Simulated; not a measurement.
# The cost of calculations on Mg14S14

Mg14S14 has 28 atoms, and is taken here with a charge of +1 and with spin multiplicity 2. A run at the PBE0-D4/def2-SVP level (504 basis functions) took 20 s, on one NVIDIA H100 GPU and 2 threads of an AMD EPYC 7R13 (Zen 3), building on an earlier run. Every run below took under a minute.

Neighbour distances: Mg–S 2.37 to 2.80 Å, Mg–Mg 3.02 to 3.52 Å. Single points, run with an electronic-structure code. Settings: def2-SVP (504 functions); unrestricted; no search from other starts; density fitting; started from an earlier run. Each one ran with one NVIDIA H100 GPU and 2 threads of an AMD EPYC 7R13 (Zen 3).

| Method | Energy (hartree) | Wall time |
| --- | --- | --- |
| PBE-D4 | −8370.68168 | 18 s |
| PBE0-D4 | −8371.42577 | 20 s |

No cost ratio is given, because of a start from an earlier run. A busy host probably lengthened the runs of PBE-D4 and PBE0-D4.

The PBE0-D4 run was launched with `dft run in.yaml --threads 2 --pin off --events-out ev --progress --plain --max-ram 32768MiB --backend cuda --devices 0, --max-vram 18GiB`.

Times are wall-clock times, each measured once on a host shared with other jobs, which makes it rough. Other jobs may have used the GPU too. The program was a development build of December 2026, and later builds may differ in speed. Results belong to these settings; their convergence is not shown here.
